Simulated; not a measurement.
# How long does CCSD(T) take for C4H7ClF2?

C4H7ClF2 (SMILES CCC(Cl)C(F)F) has 14 atoms, and is taken here as neutral and with spin multiplicity 1. A run at the CCSD(T)/def2-SVP level (137 basis functions) took 33 s, on 4 threads of an Arm Neoverse V1.

Neighbour distances: C–Cl 1.81 Å, C–F 1.35 to 1.36 Å, C–C 1.52 Å, C–H 1.10 Å. Single points, computed with an electronic-structure code. Hardware for each run: 4 threads of an Arm Neoverse V1.
- MP2 (def2-TZVPP, 326 functions; 11 frozen orbitals): 9.0 s; energy −815.46303 hartree, correlation energy −1.37255 hartree
- CCSD(T) (def2-SVP, 137 functions; 11 frozen orbitals): 33 s; energy −814.66659 hartree, correlation energy −1.15483 hartree

No ratio is drawn from the two times, since the runs differ in settings.

Another geometry was used too. Neighbour distances: C–Cl 1.79 Å, C–F 1.35 to 1.36 Å, C–C 1.52 to 1.53 Å, C–H 1.09 to 1.10 Å. Single point, computed with an electronic-structure code. Settings: def2-SVP (137 functions); no search from other starts. r²SCAN-D4 took 2.1 s on 4 threads of an Arm Neoverse V1. Result: energy −815.91121 hartree.

The CCSD(T)/def2-SVP run was launched with `dft run input.yaml --threads 4 --pin off --max-ram 7830MiB --events-out events.jsonl --progress --plain --runs-dir runs`.

Times are wall-clock times, each measured once on a host shared with other jobs, which makes it rough. The times of the program are those of a development build of December 2026. Unless noted, its times include a search for a lower state from other starts. Results belong to these settings; their convergence is not shown here.
